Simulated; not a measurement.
# What PBEsol and HSE06 cost for Si95C96N

The system is a supercell of composition Si95C96N. A run at the HSE06 level (192 atoms, 1×1×1 shifted k mesh) needed 4.5 min, on one NVIDIA GB300 GPU and 8 threads of an Arm Neoverse V2. Every run below took under five minutes.

Cell: 192 atoms, edges of 12.312, 15.994 and 10.076 Å, angles of 90°, 10.33 Å³ per atom. Single point with forces, populations and analysis of states, run with an electronic-structure code. Settings: plane waves to 420 eV with PAW; a 1×1×1 shifted k mesh; spin-polarised; symmetry off. HSE06 took 4.5 min on one NVIDIA GB300 GPU and 8 threads of an Arm Neoverse V2. Result: gap 0.65 eV, largest force 0.218 eV/Å, net moment 1.00 μB.

Starting cell: 192 atoms, edges of 12.312, 15.994 and 10.076 Å, angles of 90°, 10.33 Å³ per atom. Its atoms' positions may differ from those above. Relaxation of the atoms, run with an electronic-structure code. Further output: populations. Settings: plane waves to 420 eV with PAW; a 1×1×1 shifted k mesh; spin-polarised; symmetry off. PBEsol took 30 s on one NVIDIA GB300 GPU and 8 threads of an Arm Neoverse V2. Result: gap 0.15 eV, net moment 1.00 μB.

The HSE06 run was launched with `dft run in.yaml --threads 8 --pin off --max-ram 118750MiB --runs-dir r --events-out ev --progress --plain --backend cuda --devices 0,`.

Times are wall-clock times, each measured once on a host shared with other jobs, which makes it rough. Other jobs may have used the GPU too. The program was a development build of December 2026, and later builds may differ in speed. With spin, its times can include a search for a lower state. Gaps lie between the cell's highest filled and lowest empty level on the k mesh. Results belong to these settings; their convergence is not shown here.
